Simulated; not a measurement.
# How long does r²SCAN take for Al2SiH2OCl?

Al2SiH2OCl has 7 atoms, and is taken here as neutral and with spin multiplicity 2. A run at the r²SCAN-D4/def2-SVP level (96 basis functions) took 6.3 s, on 2 threads of an Intel Xeon Platinum 8259CL (Cascade Lake).

Neighbour distances: Al–Cl 2.04 Å, Al–Si 2.41 to 2.60 Å, Al–O 1.68 to 1.70 Å, Al–H 1.53 to 1.55 Å. Single points, computed with an electronic-structure code. Settings: unrestricted. Each run used 2 threads of an Intel Xeon Platinum 8259CL (Cascade Lake).

| Method | Basis | Energy (hartree) | Wall time | Notes |
| --- | --- | --- | --- | --- |
| r²SCAN-D4 | def2-SVP (96 functions) | −1310.45570 | 6.3 s | no search from other starts |
| HF | STO-3G (43 functions) | −1293.27841 | 3.3 s |  |

No ratio is drawn from the two times, since the runs differ in settings.

The r²SCAN-D4/def2-SVP run was launched with `dft run input.yaml --threads 2 --pin off --max-ram 4350MiB --events-out events.jsonl --progress --plain --runs-dir runs`.

Times are wall-clock times, each measured once on a shared host, where other jobs can slow it. The program was a development build of December 2026, and later builds may differ in speed. Unless noted, its times include a search for a lower state from other starts. The results hold for the settings shown, and need not be converged.
